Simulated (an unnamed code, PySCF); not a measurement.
The cost of calculations on CHCl3

CHCl3 has 5 atoms, and is taken here with a charge of +1 and with spin multiplicity 2. A run at the CCSD(T)/def2-QZVPP level (297 basis functions) finished in 52 s in the unnamed code, on one NVIDIA H100 GPU and 2 threads of an AMD EPYC 7R13 (Zen 3).

Neighbour distances: C–Cl 1.76 Å, C–H 1.08 Å. Single points, computed with the unnamed code. Settings: unrestricted.

Method     Basis                       Energy (hartree)  Correlation energy (hartree)  Wall time  Hardware                                                Notes
PBE-D4     def2-TZVPP (171 functions)  −1418.36068       –                             14 s       4 threads, Intel Xeon Platinum 8488C (Sapphire Rapids)
r²SCAN-D4  def2-TZVPP (171 functions)  −1418.84062       –                             17 s       4 threads, Intel Xeon Platinum 8488C (Sapphire Rapids)
B3LYP-D4   def2-TZVPP (171 functions)  −1418.99762       –                             7.0 s      4 threads, Intel Xeon Platinum 8488C (Sapphire Rapids)
PBE0-D4    def2-TZVPP (171 functions)  −1418.45087       –                             4.3 s      4 threads, Intel Xeon Platinum 8488C (Sapphire Rapids)
ωB97M-V    def2-TZVPP (171 functions)  −1418.85103       –                             31 s       4 threads, Intel Xeon Platinum 8488C (Sapphire Rapids)
B2PLYP     def2-TZVPP (171 functions)  −1418.51750       –                             9.5 s      4 threads, Intel Xeon Platinum 8488C (Sapphire Rapids)  16 frozen orbitals
MP2        def2-QZVPP (297 functions)  −1417.38502       −0.76803                      1.8 min    4 threads, Intel Xeon Platinum 8488C (Sapphire Rapids)  16 frozen orbitals
CCSD(T)    def2-TZVPP (171 functions)  −1417.38065       −0.80416                      87 s       4 threads, Intel Xeon Platinum 8488C (Sapphire Rapids)  16 frozen orbitals
CCSD(T)    def2-QZVPP (297 functions)  −1417.48589       −0.86890                      52 s       1 × NVIDIA H100 + 2 threads, AMD EPYC 7R13 (Zen 3)      16 frozen orbitals

No ratio to PBE-D4/def2-TZVPP is drawn for the higher levels, because of different hardware or settings or searches for a lower state. MP2/def2-QZVPP gives 88 % of the correlation energy of CCSD(T)/def2-QZVPP. The T1 diagnostic reaches 0.069, so coupled cluster is less dependable here than usual.

Another geometry was used too. Neighbour distances: C–Cl 1.77 Å, C–H 1.10 Å. Single points, run with PySCF 2.14.0 (with in-house routines). Settings: ma-def2-TZVP (164 functions); unrestricted; density fitting. Each run used 1 thread of an Intel Xeon Platinum 8581C (Emerald Rapids).

Method       Energy (hartree)
LDA          −1414.16917
HF           −1416.55586
PBE0-D3(BJ)  −1418.45075

The CCSD(T)/def2-QZVPP run was launched with:
    dft run in.yaml --threads 2 --pin off --events-out ev --progress --plain --max-ram 32768MiB --backend cuda --devices 0, --max-vram 18GiB

Times are wall-clock times, each measured once on a host shared with other jobs, which makes it rough. Other jobs may have used the GPU too. The times of the unnamed code are those of a development build of December 2026. Unless noted, its times include a search for a lower state from other starts. The results hold for the settings shown, and need not be converged.
